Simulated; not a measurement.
# MnGa31P32: results and run times by method

The system is a supercell of composition MnGa31P32 with a charge of +2 per cell. A run at the HSE06 level (64 atoms, 1×1×1 shifted k mesh) finished in 39 s, on one NVIDIA GB200 GPU and 8 threads of an Arm Neoverse V2. Every run below took under a minute.

Cell: 64 atoms, edges of 10.877 Å, angles of 90°, 20.11 Å³ per atom. Single point with forces, populations and analysis of states, run with an electronic-structure code. Settings: plane waves to 420 eV with PAW; a 1×1×1 shifted k mesh; no spin polarisation; symmetry off. HSE06 took 39 s on one NVIDIA GB200 GPU and 8 threads of an Arm Neoverse V2. Result: gap 0.57 eV, largest force 0.225 eV/Å.

Starting cell: 64 atoms, edges of 10.877 Å, angles of 90°, 20.11 Å³ per atom. Its atoms' positions may differ from those above. Relaxation of the atoms, computed with an electronic-structure code. Further output: populations. Settings: plane waves to 420 eV with PAW; a 1×1×1 shifted k mesh; no spin polarisation; symmetry off. PBEsol took 5.5 s on one NVIDIA GB200 GPU and 8 threads of an Arm Neoverse V2. Result: no gap.

The HSE06 run was launched with `dft run in.yaml --threads 8 --pin off --max-ram 118750MiB --runs-dir r --events-out ev --progress --plain --backend cuda --devices 0, --max-vram 170GiB`.

Each time is the wall time of a single run on a shared host, where other jobs can slow it. Other jobs may have used the GPU too. The times of the program are those of a development build of December 2026. Gaps lie between the cell's highest filled and lowest empty level on the k mesh. The 1×1×1 mesh is coarse, and a denser one would cost more. The results hold for the settings shown, and need not be converged.
